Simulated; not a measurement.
# Timings for C4H8OS: r²SCAN, CCSD(T) and more

C4H8OS (SMILES CC(=O)CCS) has 14 atoms, and is taken here as neutral and with spin multiplicity 1. A run at the CCSD(T)/def2-SVP level (128 basis functions) needed 28 s, on 2 threads of an Intel Xeon at 2.7 GHz.

Neighbour distances include: C–S 1.84 Å, C–O 1.21 Å, C–C 1.51 to 1.52 Å, S–H 1.35 Å. Single points, computed with an electronic-structure code. Each one ran with 2 threads of an Intel Xeon at 2.7 GHz.

| Method | Basis | Energy (hartree) | Correlation energy (hartree) | Wall time | Notes |
| --- | --- | --- | --- | --- | --- |
| MP2 | def2-TZVPP (309 functions) | −629.71253 | −1.08439 | 14 s | 10 frozen orbitals |
| CCSD(T) | def2-SVP (128 functions) | −629.18978 | −0.96310 | 28 s | 10 frozen orbitals |

No cost ratio is given, since the runs differ in settings.

Another geometry was used too. Neighbour distances include: C–S 1.83 Å, C–O 1.20 Å, C–C 1.51 to 1.52 Å, S–H 1.33 Å. Single point, computed with an electronic-structure code. Settings: def2-SVP (128 functions); no search from other starts. r²SCAN-D4 took 2.0 s on 2 threads of an Intel Xeon at 2.7 GHz. Result: energy −630.19616 hartree.

The CCSD(T)/def2-SVP run was launched with `dft run input.yaml --threads 2 --pin off --max-ram 4350MiB --events-out events.jsonl --progress --plain --runs-dir runs`.

Each time is the wall time of a single run on a shared host, where other jobs can slow it. The program was a development build of December 2026, and later builds may differ in speed. Unless noted, its times include a search for a lower state from other starts. The results hold for the settings shown, and need not be converged.
